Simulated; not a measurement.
# How long does CCSD(T) take for Cd2Te?

Cd2Te has 3 atoms, and is taken here with a charge of +1 and with spin multiplicity 2. A run at the CCSD(T)/def2-SVP level (88 basis functions) needed 16 s, on 4 threads of an Arm Neoverse V2, building on an earlier run. Every run below took under a minute.

Neighbour distances: Cd–Te 2.65 Å, Cd–Cd 2.80 Å. Single points, run with an electronic-structure code. Settings: unrestricted; no search from other starts; core potential; started from an earlier run. Each one ran with 4 threads of an Arm Neoverse V2.
- BLYP-D4 (def2-TZVP, 130 functions): 8.5 s; energy −603.23376 hartree
- revPBE-D4 (def2-TZVP, 130 functions): 8.5 s; energy −603.50561 hartree
- r²SCAN-D4 (def2-TZVP, 130 functions): 55 s; energy −603.56170 hartree
- PBE0-D4 (def2-TZVP, 130 functions): 15 s; energy −603.34671 hartree
- CCSD(T) (def2-SVP, 88 functions; 4 frozen orbitals): 16 s; energy −601.29651 hartree, correlation energy −0.81271 hartree

No ratio to BLYP-D4/def2-TZVP is drawn for r²SCAN-D4/def2-TZVP, PBE0-D4/def2-TZVP or CCSD(T)/def2-SVP, because of different settings or a start from an earlier run.

The CCSD(T)/def2-SVP run was launched with `dft run in.yaml --threads 4 --pin off --events-out ev --progress --plain --max-ram 3916MiB`.

Each time is the wall time of a single run on a shared host, where other jobs can slow it. The times of the program are those of a development build of December 2026. Results belong to these settings; their convergence is not shown here.
